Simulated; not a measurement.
HgCdTe2: results and run times by method

The system is a crystal of composition HgCdTe2. A run at the HSE06 level (16 atoms, 4×4×4 k mesh) took 1.8 h, on 8 threads of an Intel Xeon at 2.7 GHz.

Cell: 16 atoms, space group Cm, edges of 7.963, 7.954 and 9.199 Å, angles of 90°, 106.8° and 99.6°, 34.33 Å³ per atom. Single points with forces, stress and bands on a path, computed with an electronic-structure code. Settings: plane waves to 420 eV with PAW; no spin polarisation.

Method  k mesh  Gap (eV)  Pressure (GPa)  Largest force (eV/Å)  Wall time  Hardware                                                 Notes
PBEsol  6×6×4   none      0.0             0.001                 22 min     4 threads, Intel Xeon at 2.5 GHz (Skylake/Cascade Lake)  also DOS and fields on a grid
HSE06   4×4×4   0.75      1.2             0.041                 1.8 h      8 threads, Intel Xeon at 2.7 GHz

No ratio is drawn from the two times, since the runs differ in hardware and settings.

The HSE06 run was launched with:
    dft run input.yaml --threads 8 --pin off --max-ram 20480MiB --backend cpu --events-out ev --progress --plain --runs-dir out

Times are wall-clock times, each measured once on a shared host, where other jobs can slow it. The times of the program are those of a development build of December 2026. Gaps are read on the k mesh, which can miss the band edges. The results hold for the settings shown, and need not be converged.
